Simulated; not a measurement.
# What PBE and CCSD(T) cost for Ca4

Ca4 has 4 atoms, and is taken here with a charge of −1 and with spin multiplicity 4, which need not be its ground state. A run at the CCSD(T)/def2-TZVPPD level (144 basis functions) finished in 2.3 min, on 4 threads of an Arm Neoverse V2, building on an earlier run. Every run below took under five minutes.

Neighbour distances: Ca–Ca 3.57 to 4.26 Å. Single points, run with an electronic-structure code. Settings: unrestricted; no search from other starts. Hardware for each run: 4 threads of an Arm Neoverse V2.

| Method | Basis | Energy (hartree) | Correlation energy (hartree) | Wall time | Notes |
| --- | --- | --- | --- | --- | --- |
| PBE | def2-TZVPD (144 functions) | −2709.41081 | – | 11 s | started from an earlier run |
| revPBE | def2-TZVPD (144 functions) | −2709.88388 | – | 11 s | started from an earlier run |
| B97M-V | def2-TZVPD (144 functions) | −2709.60312 | – | 61 s | started from an earlier run |
| r²SCAN | def2-TZVPD (144 functions) | −2710.13242 | – | 42 s | started from an earlier run |
| HF | STO-3G (52 functions) | −2679.78290 | – | 0.55 s |  |
| BHLYP | def2-TZVPD (144 functions) | −2710.29988 | – | 10 s | started from an earlier run |
| HSE06 | def2-TZVPD (144 functions) | −2709.55626 | – | 9.5 s | started from an earlier run |
| PBE0 | def2-TZVPD (144 functions) | −2709.58830 | – | 9.5 s | started from an earlier run |
| MP2 | def2-TZVPD (144 functions) | −2707.78834 | −0.78586 | 9.5 s | 20 frozen orbitals; started from an earlier run |
| RPA@PBE | def2-TZVPD (144 functions) | −2708.28694 | −1.36677 | 6.5 s | 20 frozen orbitals; started from an earlier run |
| CCSD(T) | def2-TZVPPD (144 functions) | −2707.92330 | −0.92082 | 2.3 min | 20 frozen orbitals; started from an earlier run |

No ratio to PBE/def2-TZVPD is drawn for the higher levels, because of different settings or a start from an earlier run. The highest filled level lies above zero in at least one run, where the extra charge is then held only by the finite basis. ⟨S²⟩ of the unrestricted determinant reaches 5.02, against 3.75 for a pure spin state. The T1 diagnostic reaches 0.082, so coupled cluster is less dependable here than usual.

The CCSD(T)/def2-TZVPPD run was launched with `dft run in.yaml --threads 4 --pin off --events-out ev --progress --plain --max-ram 3916MiB`.

Times are wall-clock times, each measured once on a shared host, where other jobs can slow it. The times of the program are those of a development build of December 2026. The results hold for the settings shown, and need not be converged.
